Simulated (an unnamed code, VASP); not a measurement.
# The cost of calculations on NbB3N4

The system is a crystal of composition NbB3N4. A run at the r²SCAN level (8 atoms, 14×14×4 k mesh) took 12 min in VASP, with 1 MPI rank on an Intel Xeon.

Starting cell: 8 atoms, space group P4/mmm, edges of 2.605, 2.605 and 9.755 Å, angles of 90°, 8.27 Å³ per atom. Relaxation of cell and atoms, computed with the unnamed code. Further output: fields on a grid. Settings: plane waves to 420 eV with PAW; a 14×14×4 k mesh; no spin polarisation; PBE. Result: relaxed volume 8.26 Å³/atom, no gap.

Another cell: 8 atoms, space group P4/mmm, edges of 2.585, 2.585 and 9.793 Å, angles of 90°, 8.18 Å³ per atom. Single point with forces and stress, computed with VASP 6.6.1. Settings: plane waves to 660 eV with PAW (B, N, Nb_sv); a 14×14×4 k mesh; no spin polarisation. r²SCAN took 12 min with 1 MPI rank on an Intel Xeon. Result: no gap, pressure 0.2 GPa, largest force 0.121 eV/Å.

The time of r²SCAN includes a first step with PBE, which took 3.5 min.

Each step of the r²SCAN run was launched with `mpirun -np 1 vasp_std > vasp.out`.

Times are wall-clock times, each measured once on a shared host, where other jobs can slow it. Results belong to these settings; their convergence is not shown here.
